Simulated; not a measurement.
# What r²SCAN and PBE0 cost for Si2PH6

Si2PH6 (SMILES [SiH2]1[SiH2][PH2+]1) has 9 atoms, and is taken here with a charge of +1 and with spin multiplicity 3, which need not be its ground state. A run at the PBE0/def2-TZVPD level (183 basis functions) took 43 s, on 1 thread of an Intel Xeon at 2.5 GHz (Skylake/Cascade Lake). Every run below took under a minute.

Neighbour distances: Si–P 2.32 Å, Si–Si 2.33 Å, P–H 1.41 Å, Si–H 1.48 Å. Single point, run with an electronic-structure code. Settings: def2-TZVPD (183 functions); unrestricted. PBE0 took 43 s on 1 thread of an Intel Xeon at 2.5 GHz (Skylake/Cascade Lake). Result: energy −923.13768 hartree.

Another geometry was used too. Neighbour distances: Si–P 2.30 Å, Si–Si 2.32 Å, P–H 1.41 Å, Si–H 1.48 Å. Single point, computed with an electronic-structure code. Settings: def2-SVP (84 functions); unrestricted; no search from other starts. r²SCAN-D4 took 6.9 s on 1 thread of an Intel Xeon at 2.5 GHz (Skylake/Cascade Lake). Result: energy −923.10528 hartree.

The PBE0/def2-TZVPD run was launched with `dft run input.yaml --threads 1 --pin off --max-ram 2610MiB --events-out events.jsonl --progress --plain --runs-dir runs`.

Times are wall-clock times, each measured once on a host shared with other jobs, which makes it rough. The times of the program are those of a development build of December 2026. Unless noted, its times include a search for a lower state from other starts. The results hold for the settings shown, and need not be converged.
